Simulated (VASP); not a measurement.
# HfHg at 2 levels of theory: results, times and hardware

The system is a crystal of composition HfHg. A run at the HSE06 level (2 atoms, 3×3×3 k mesh) took 1.8 min in VASP, with 1 MPI rank on an Intel Xeon. Every run below took under five minutes.

Cell: 2 atoms, space group Pm-3m, edges of 3.541 Å, angles of 90°, 22.19 Å³ per atom. Single points, run with VASP 6.6.1. Settings: no spin polarisation.
- PBE (plane waves to 500 eV with PAW (Hf_pv, Hg); 10×10×10 mesh): 37 s with 1 MPI rank on an AMD EPYC (Zen 3); no gap, pressure −4.7 GPa
- HSE06 (plane waves to 400 eV with PAW (Hf_pv, Hg); 3×3×3 mesh; also fields on a grid): 1.8 min with 1 MPI rank on an Intel Xeon; gap 1.06 eV, pressure −8.5 GPa

No ratio is drawn from the two times, since the runs differ in hardware and settings. The time of HSE06 includes a first step with PBE, which took 5.0 s.

Each step of the HSE06 run was launched with `mpirun -np 1 vasp_std > vasp.out`.

Times are wall-clock times, each measured once on a shared host, where other jobs can slow it. Gaps are read on the k mesh, which can miss the band edges. The results hold for the settings shown, and need not be converged.
